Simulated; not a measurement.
# The cost of calculations on CH2AlGeO

CH2AlGeO (SMILES [CH2][Ge][O][Al]) has 6 atoms, and is taken here as neutral and with spin multiplicity 2. A run at the r²SCAN-D4/def2-SVP level (88 basis functions) took 1.7 s, on 2 threads of an Intel Xeon 6975P-C (Granite Rapids). Every run below took under ten seconds.

Neighbour distances: Ge–O 1.88 Å, Ge–C 1.92 Å, Al–O 1.63 Å, C–H 1.08 Å. Single points, run with an electronic-structure code. Settings: unrestricted. Each one ran with 2 threads of an Intel Xeon 6975P-C (Granite Rapids).

| Method | Basis | Energy (hartree) | Wall time | Notes |
| --- | --- | --- | --- | --- |
| r²SCAN-D4 | def2-SVP (88 functions) | −2433.42678 | 1.7 s | no search from other starts |
| HF | STO-3G (39 functions) | −2403.10814 | 0.50 s |  |

No ratio is drawn from the two times, since the runs differ in settings.

The r²SCAN-D4/def2-SVP run was launched with `dft run input.yaml --threads 2 --pin off --max-ram 4350MiB --events-out events.jsonl --progress --plain --runs-dir runs`.

Times are wall-clock times, each measured once on a host shared with other jobs, which makes it rough. The program was a development build of December 2026, and later builds may differ in speed. Unless noted, its times include a search for a lower state from other starts. Results belong to these settings; their convergence is not shown here.
